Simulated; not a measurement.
# The cost of calculations on BeN2H4

BeN2H4 has 7 atoms, and is taken here with a charge of +1 and with spin multiplicity 2. A run at the CCSD(T)/def2-TZVPP level (137 basis functions) needed 21 s, on 4 threads of an Arm Neoverse V1, building on an earlier run. Every run below took under a minute.

Neighbour distances: Be–N 1.51 Å, N–H 1.01 Å. Single points, computed with an electronic-structure code. Settings: unrestricted. Each run used 4 threads of an Arm Neoverse V1.
- PBE-D4 (def2-TZVP, 105 functions; no search from other starts; started from an earlier run): 0.75 s; energy −126.28511 hartree
- r²SCAN-D4 (def2-TZVP, 105 functions; no search from other starts; started from an earlier run): 1.6 s; energy −126.37739 hartree
- PBE0-D4 (def2-TZVP, 105 functions): 1.1 s; energy −126.28653 hartree
- CCSD(T) (def2-TZVPP, 137 functions; 2 frozen orbitals; no search from other starts; started from an earlier run): 21 s; energy −126.19111 hartree, correlation energy −0.49378 hartree

No ratio to PBE-D4/def2-TZVP is drawn for r²SCAN-D4/def2-TZVP, PBE0-D4/def2-TZVP or CCSD(T)/def2-TZVPP, because of different settings or a start from an earlier run.

The CCSD(T)/def2-TZVPP run was launched with `dft run in.yaml --threads 4 --pin off --events-out ev --progress --plain --max-ram 3916MiB`.

Times are wall-clock times, each measured once on a host shared with other jobs, which makes it rough. The program was a development build of December 2026, and later builds may differ in speed. Unless noted, its times include a search for a lower state from other starts. The results hold for the settings shown, and need not be converged.
